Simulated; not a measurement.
How long does CCSD(T) take for C5H10O?

C5H10O (SMILES CC1CC(C)O1) has 16 atoms, and is taken here as neutral and with spin multiplicity 1. A run at the CCSD(T)/def2-SVP level (134 basis functions) finished in 52 s, on 2 threads of an Intel Xeon at 2.5 GHz (Skylake/Cascade Lake). Every run below took under a minute.

Neighbour distances: C–O 1.43 Å, C–C 1.51 to 1.54 Å, C–H 1.10 to 1.11 Å. Single points, run with an electronic-structure code. Each one ran with 2 threads of an Intel Xeon at 2.5 GHz (Skylake/Cascade Lake).

Method   Basis                       Energy (hartree)  Correlation energy (hartree)  Wall time  Notes
MP2      def2-TZVPP (326 functions)  −271.19047        −1.09320                      29 s       6 frozen orbitals
CCSD(T)  def2-SVP (134 functions)    −270.77602        −0.98227                      52 s       6 frozen orbitals

No cost ratio is given, since the runs differ in settings.

Another geometry was used too. Neighbour distances: C–O 1.43 Å, C–C 1.52 to 1.53 Å, C–H 1.09 to 1.10 Å. Single point, computed with an electronic-structure code. Settings: def2-SVP (134 functions); no search from other starts. r²SCAN-D4 took 4.5 s on 2 threads of an Intel Xeon at 2.5 GHz (Skylake/Cascade Lake). Result: energy −271.38222 hartree, HOMO–LUMO gap 7.43 eV.

The CCSD(T)/def2-SVP run was launched with:
    dft run input.yaml --threads 2 --pin off --max-ram 5220MiB --events-out events.jsonl --progress --plain --runs-dir runs

Times are wall-clock times, each measured once on a host shared with other jobs, which makes it rough. The program was a development build of December 2026, and later builds may differ in speed. Unless noted, its times include a search for a lower state from other starts. Results belong to these settings; their convergence is not shown here.
